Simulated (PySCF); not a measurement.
# C5H8AsO2 at 2 levels of theory: results, times and hardware

C5H8AsO2 (SMILES O=C([O-])C1CCC[AsH]1) has 16 atoms, and is taken here with a charge of −1 and with spin multiplicity 1. A TDDFT calculation at the PBE0/def2-SVPD level (248 basis functions) finished in 68 s in PySCF, on 1 thread of an Arm Neoverse V1.

Neighbour distances include: C–As 1.97 to 2.00 Å, C–O 1.24 to 1.26 Å, C–C 1.53 to 1.56 Å, As–H 1.56 Å. TDDFT calculation with polarisability, run with PySCF 2.14.0 (with in-house routines). Settings: def2-SVPD (248 functions); density fitting; continuum solvent, acetonitrile. CAM-B3LYP (6 singlets) took 83 s on 1 thread of an Arm Neoverse V2. Result: lowest singlet excitation 6.10 eV, HOMO–LUMO gap 9.17 eV.

Another geometry was used too. Neighbour distances include: C–As 1.96 to 1.97 Å, C–O 1.23 to 1.26 Å, C–C 1.52 to 1.57 Å, As–H 1.59 Å. TDDFT calculation with polarisability, run with PySCF 2.14.0 (with in-house routines). Settings: def2-SVPD (248 functions); density fitting. PBE0 (6 singlets and 2 triplets) took 68 s on 1 thread of an Arm Neoverse V1. Result: lowest singlet excitation 4.74 eV, HOMO–LUMO gap 5.61 eV.

Times are wall-clock times, each measured once on a shared host, where other jobs can slow it. The results hold for the settings shown, and need not be converged.
